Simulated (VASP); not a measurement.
# Timings for Al11Si5C5N11: PBEsol and HSE06

The system is a periodic cell of composition Al11Si5C5N11. A run at the HSE06 level (96 atoms, 1×1×1 k mesh) finished in 4.0 min in VASP, on one NVIDIA H100 GPU and 1 MPI rank on an Intel Xeon Platinum 8481C (Sapphire Rapids).

Cell: 96 atoms, space group P1, edges of 9.355, 10.783 and 10.017 Å, angles of 90°, 10.53 Å³ per atom. Single points with forces and stress, run with VASP 6.6.1. Settings: plane waves to 520 eV with PAW (Al, C, N, Si); no spin polarisation.

| Method | k mesh | Gap (eV) | Pressure (GPa) | Largest force (eV/Å) | Wall time | Hardware | Notes |
| --- | --- | --- | --- | --- | --- | --- | --- |
| PBEsol | 1×1×1 shifted | 1.83 | 0.1 | 0.047 | 34 min | 1 MPI rank, Intel Xeon Platinum 8488C (Sapphire Rapids) | symmetry off |
| HSE06 | 1×1×1 | 2.45 | −2.1 | 0.259 | 4.0 min | 1 × NVIDIA H100 + 1 MPI rank, Intel Xeon Platinum 8481C (Sapphire Rapids) | PRECFOCK = Fast; also fields on a grid |

No ratio is drawn from the two times, since the runs differ in hardware and settings. The time of HSE06 includes a first step with PBE, which took 46 s.

Each step of the HSE06 run was launched with `mpirun -np 1 vasp_gam > vasp.out`.

Each time is the wall time of a single run on a host shared with other jobs, which makes it rough. Other jobs may have used the GPU too. Gaps are read on the k mesh, which can miss the band edges. The results hold for the settings shown, and need not be converged.
